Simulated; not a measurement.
# The cost of calculations on Co3Bi

The system is a crystal of composition Co3Bi. A run at the r²SCAN level (4 atoms, 12×12×12 k mesh) needed 39 s, on 1 thread of an Arm Neoverse V1.

Cell: 4 atoms, space group Fm-3m, edges of 4.330 Å, angles of 60°, 14.35 Å³ per atom. Single points with forces and stress, run with an electronic-structure code. Settings: a 12×12×12 k mesh; no spin polarisation. Hardware for each run: 1 thread of an Arm Neoverse V1.
- PBE (plane waves to 420 eV with PAW): 8.6 s; no gap, pressure −7.0 GPa
- r²SCAN (plane waves to 500 eV with PAW; also fields on a grid): 39 s; no gap, pressure −12.8 GPa

No ratio is drawn from the two times, since the runs differ in settings.

The r²SCAN run was launched with `dft run input.yaml --threads 1 --pin off --max-ram 2560MiB --backend cpu --events-out ev --progress --plain --runs-dir out`.

Each time is the wall time of a single run on a shared host, where other jobs can slow it. The times of the program are those of a development build of December 2026. The results hold for the settings shown, and need not be converged.
